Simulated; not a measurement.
# Cu3Zn: results and run times by method

Cu3Zn has 4 atoms, and is taken here with a charge of +1 and with spin multiplicity 1. A run at the PBE0-D4/def2-TZVP level (183 basis functions) needed 6.5 s, on 4 threads of an Intel Xeon at 2.7 GHz. Every run below took under ten seconds.

Neighbour distances: Cu–Zn 2.44 Å, Cu–Cu 2.35 to 2.46 Å. Single points, computed with an electronic-structure code. Settings: def2-TZVP (183 functions); no search from other starts. Hardware for each run: 4 threads of an Intel Xeon at 2.7 GHz.
- PBE-D4 (started from an earlier run): 3.6 s; energy −6699.80503 hartree, HOMO–LUMO gap 1.30 eV
- r²SCAN-D4 (started from an earlier run): 7.0 s; energy −6700.72589 hartree, HOMO–LUMO gap 1.55 eV
- PBE0-D4: 6.5 s; energy −6699.79896 hartree, HOMO–LUMO gap 2.85 eV

No ratio to PBE-D4 is drawn for r²SCAN-D4 or PBE0-D4, because of different settings or a start from an earlier run.

The PBE0-D4 run was launched with `dft run in.yaml --threads 4 --pin off --events-out ev --progress --plain --max-ram 8704MiB`.

Each time is the wall time of a single run on a host shared with other jobs, which makes it rough. The program was a development build of December 2026, and later builds may differ in speed. Results belong to these settings; their convergence is not shown here.
